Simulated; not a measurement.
How long does r²SCAN take for CNaSi?

CNaSi (SMILES [C-]#[Si][Na]) has 3 atoms, and is taken here with a charge of −1 and with spin multiplicity 1. A run at the r²SCAN-D4/def2-SVPD level (62 basis functions) took 0.98 s, on 2 threads of an Arm Neoverse V2. Every run below took under ten seconds.

Neighbour distances: Na–Si 2.69 Å, Si–C 1.69 Å. Single points, run with an electronic-structure code. Hardware for each run: 2 threads of an Arm Neoverse V2.

Method     Basis                     Energy (hartree)  Wall time  Notes
r²SCAN-D4  def2-SVPD (62 functions)  −489.49102        0.98 s     no search from other starts
HF         STO-3G (23 functions)     −482.22865        0.08 s

No cost ratio is given, since the runs differ in settings.

The r²SCAN-D4/def2-SVPD run was launched with:
    dft run input.yaml --threads 2 --pin off --max-ram 4350MiB --events-out events.jsonl --progress --plain --runs-dir runs

Each time is the wall time of a single run on a shared host, where other jobs can slow it. The times of the program are those of a development build of December 2026. Unless noted, its times include a search for a lower state from other starts. The results hold for the settings shown, and need not be converged.
